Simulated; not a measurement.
# Sc2N2: results and run times by method

Sc2N2 has 4 atoms, and is taken here as neutral and with spin multiplicity 5, which need not be its ground state. A run at the RPA@PBE/def2-TZVP level (152 basis functions) finished in 5.5 s, on 4 threads of an Arm Neoverse V2, building on an earlier run.

Neighbour distances: Sc–Sc 3.12 Å, Sc–N 1.96 Å. Single points, computed with an electronic-structure code. Settings: unrestricted; no search from other starts. Hardware for each run: 4 threads of an Arm Neoverse V2.

| Method | Basis | Energy (hartree) | Correlation energy (hartree) | Wall time | Notes |
| --- | --- | --- | --- | --- | --- |
| LDA | def2-TZVP (152 functions) | −1626.13547 | – | 1.6 s | started from an earlier run |
| PBE-D4 | def2-TZVP (152 functions) | −1630.32121 | – | 2.9 s | started from an earlier run |
| r²SCAN-D4 | def2-TZVP (152 functions) | −1630.74828 | – | 18 s | started from an earlier run |
| HF | STO-3G (46 functions) | −1611.78344 | – | 0.35 s |  |
| BHLYP-D4 | def2-TZVP (152 functions) | −1630.75649 | – | 14 s | started from an earlier run |
| PBE0-D4 | def2-TZVP (152 functions) | −1630.35211 | – | 11 s | started from an earlier run |
| r²SCANh-D4 | def2-TZVP (152 functions) | −1630.71972 | – | 22 s | started from an earlier run |
| RPA@PBE | def2-TZVP (152 functions) | −1629.75283 | −1.49775 | 5.5 s | 12 frozen orbitals; started from an earlier run |

No ratio to PBE-D4/def2-TZVP is drawn for the higher levels, because of a start from an earlier run.

The RPA@PBE/def2-TZVP run was launched with `dft run in.yaml --threads 4 --pin off --events-out ev --progress --plain --max-ram 3916MiB`.

Times are wall-clock times, each measured once on a host shared with other jobs, which makes it rough. The times of the program are those of a development build of December 2026. The results hold for the settings shown, and need not be converged.
